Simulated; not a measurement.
# Timings for C2H6CuSe2: PBE, PBE0 and more

C2H6CuSe2 has 11 atoms, and is taken here as neutral and with spin multiplicity 2. A run at the PBE0-D4/def2-TZVPD level (290 basis functions) needed 43 s, on 4 threads of an Arm Neoverse N1. Every run below took under a minute.

Neighbour distances: Cu–Se 2.32 Å, C–Se 1.99 Å, C–H 1.10 Å. Single points, run with an electronic-structure code. Settings: def2-TZVPD (290 functions); unrestricted; no search from other starts. Hardware for each run: 4 threads of an Arm Neoverse N1.
- PBE-D4 (started from an earlier run): 18 s; energy −6522.47436 hartree
- r²SCAN-D4 (started from an earlier run): 41 s; energy −6523.45345 hartree
- PBE0-D4: 43 s; energy −6522.62038 hartree

No ratio to PBE-D4 is drawn for r²SCAN-D4 or PBE0-D4, because of different settings or a start from an earlier run.

The PBE0-D4 run was launched with `dft run in.yaml --threads 4 --pin off --events-out ev --progress --plain --max-ram 4787MiB`.

Times are wall-clock times, each measured once on a host shared with other jobs, which makes it rough. The program was a development build of December 2026, and later builds may differ in speed. Results belong to these settings; their convergence is not shown here.
